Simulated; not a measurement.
# Ti2Co at 2 levels of theory: results, times and hardware

The system is a crystal of composition Ti2Co. A relaxation of cell and atoms at the r²SCAN level (3 atoms, 6×6×6 k mesh) needed 18 s, on 1 thread of an Arm Neoverse V2. Every run below took under a minute.

Starting cell: 3 atoms, space group Fm-3m, edges of 3.765 Å, angles of 60°, 12.58 Å³ per atom. Relaxations of cell and atoms, run with an electronic-structure code. Settings: a 6×6×6 k mesh; no spin polarisation.

| Method | Basis | Relaxed volume (Å³/atom) | Gap (eV) | Wall time | Hardware |
| --- | --- | --- | --- | --- | --- |
| PBE | PAW, 420 eV | 16.19 | none | 5.9 s | 1 thread, Intel Xeon 6975P-C (Granite Rapids) |
| r²SCAN | PAW, 500 eV | 15.97 | none | 18 s | 1 thread, Arm Neoverse V2 |

No cost ratio is given, since the runs differ in hardware and settings.

The r²SCAN run was launched with `dft run input.yaml --threads 1 --pin off --max-ram 3072MiB --backend cpu --events-out ev --progress --plain --runs-dir out`.

Each time is the wall time of a single run on a shared host, where other jobs can slow it. The program was a development build of December 2026, and later builds may differ in speed. Results belong to these settings; their convergence is not shown here.
